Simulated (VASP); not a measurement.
# YAl3 at 3 levels of theory: results, times and hardware

The system is a crystal of composition YAl3. A relaxation of cell and atoms at the r²SCAN level (8 atoms, 6×6×8 k mesh) finished in 27 min in VASP, with 1 MPI rank on an Intel Xeon.

Starting cell: 8 atoms, space group P6_3/mmc, edges of 6.266, 6.266 and 4.595 Å, angles of 90°, 90° and 120°, 19.53 Å³ per atom. Relaxations of cell and atoms, run with VASP 6.6.1. Settings: no spin polarisation.

| Method | Basis | k mesh | Relaxed volume (Å³/atom) | Gap (eV) | Wall time | Hardware |
| --- | --- | --- | --- | --- | --- | --- |
| LDA | PAW (Al, Y_sv), 500 eV | 4×4×5 | 18.68 | none | 4.2 min | 1 MPI rank, AMD EPYC (Zen 5) |
| PBE | PAW (Al, Y_sv), 600 eV | 3×3×4 | 19.61 | none | 2.2 min | 1 MPI rank, AMD EPYC 9R45 (Zen 5) |
| r²SCAN | PAW (Al, Y_sv), 550 eV | 6×6×8 | 19.54 | none | 27 min | 1 MPI rank, Intel Xeon |

No ratio to PBE is drawn for r²SCAN, since the runs differ in hardware and settings. The time of r²SCAN includes a first relaxation with PBE, which took 6.7 min.

Each step of the r²SCAN run was launched with `mpirun -np 1 vasp_std > vasp.out`.

Times are wall-clock times, each measured once on a host shared with other jobs, which makes it rough. The results hold for the settings shown, and need not be converged.
